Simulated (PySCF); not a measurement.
# What CAM-B3LYP and PBE0 cost for C5H10O3Si

C5H10O3Si (SMILES COC(=O)[SiH]1CCCO1) has 19 atoms, and is taken here as neutral and with spin multiplicity 1. An NMR calculation at the PBE0/pcSseg-1 level (210 basis functions) took 38 s in PySCF, on 1 thread of an Arm Neoverse V1. Every run below took under a minute.

Neighbour distances include: Si–O 1.68 Å, Si–C 1.88 to 1.92 Å, C–O 1.21 to 1.42 Å, C–C 1.53 to 1.54 Å. NMR calculations, computed with PySCF 2.14.0 (with in-house routines). Settings: pcSseg-1 (210 functions); density fitting. Hardware for each run: 1 thread of an Arm Neoverse V1.
- CAM-B3LYP: 48 s; mean C shielding 111.5 ppm, mean H shielding 28.41 ppm, HOMO–LUMO gap 9.31 eV
- PBE0 (also field gradients): 38 s; mean C shielding 114.3 ppm, mean H shielding 28.33 ppm, HOMO–LUMO gap 6.73 eV

No ratio is drawn from the two times, since the runs differ in settings.

Each time is the wall time of a single run on a host shared with other jobs, which makes it rough. The results hold for the settings shown, and need not be converged.
